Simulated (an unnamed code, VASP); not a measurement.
# The cost of calculations on PTe

The system is a crystal of composition PTe. A relaxation of cell and atoms at the r²SCAN level (2 atoms, 12×12×12 k mesh) finished in 2.5 min in VASP, with 1 MPI rank on an Intel Xeon 6975P-C (Granite Rapids). Every run below took under five minutes.

Starting cell: 2 atoms, space group Fm-3m, edges of 4.120 Å, angles of 60°, 24.73 Å³ per atom. Relaxation of cell and atoms, run with VASP 6.6.1. Settings: plane waves to 550 eV with PAW (P, Te); a 12×12×12 k mesh; no spin polarisation. r²SCAN took 2.5 min with 1 MPI rank on an Intel Xeon 6975P-C (Granite Rapids). Result: relaxed volume 23.03 Å³/atom, no gap.

The time of r²SCAN includes a first relaxation with PBE, which took 52 s.

Starting cell: 2 atoms, space group Fm-3m, edges of 4.143 Å, angles of 60°, 25.15 Å³ per atom. Relaxation of cell and atoms, run with the unnamed code. Settings: plane waves to 420 eV with PAW; a 12×12×12 k mesh; no spin polarisation; PBE. Result: relaxed volume 23.32 Å³/atom, no gap.

Each step of the r²SCAN run was launched with `mpirun -np 1 vasp_std > vasp.out`.

Each time is the wall time of a single run on a host shared with other jobs, which makes it rough. The unnamed code was a development build of December 2026. Results belong to these settings; their convergence is not shown here.
